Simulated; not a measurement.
# What PBE and HSE06 cost for ScGa47N48

The system is a supercell of composition ScGa47N48. A run at the HSE06 level (96 atoms, 1×1×1 shifted k mesh) took 44 s, on one NVIDIA H100 GPU and 4 threads of an AMD EPYC 7R13 (Zen 3), building on an earlier run. Every run below took under a minute.

Cell: 96 atoms, edges of 11.150, 11.150 and 10.487 Å, angles of 90°, 90° and 120°, 11.76 Å³ per atom. Single points with forces, computed with an electronic-structure code. Settings: no spin polarisation. Hardware for each run: one NVIDIA H100 GPU and 4 threads of an AMD EPYC 7R13 (Zen 3).
- PBE (plane waves to 420 eV with PAW (an earlier set); 2×2×2 shifted mesh; started from an earlier run; also populations and analysis of states): 15 s; gap 2.67 eV, largest force 0.019 eV/Å
- r²SCAN (plane waves to 500 eV with PAW (an earlier set); 1×1×1 shifted mesh): 6.2 s; gap 3.66 eV, largest force 0.187 eV/Å
- HSE06 (plane waves to 420 eV with PAW (an earlier set); 1×1×1 shifted mesh; started from an earlier run; also populations and analysis of states): 44 s; gap 4.50 eV, largest force 0.132 eV/Å

No ratio to PBE is drawn for r²SCAN or HSE06, since the runs differ in settings.

Times are wall-clock times, each measured once on a shared host, where other jobs can slow it. Other jobs may have used the GPU too. The times of the program are those of a development build of December 2026. Gaps lie between the cell's highest filled and lowest empty level on the k mesh. Results belong to these settings; their convergence is not shown here.
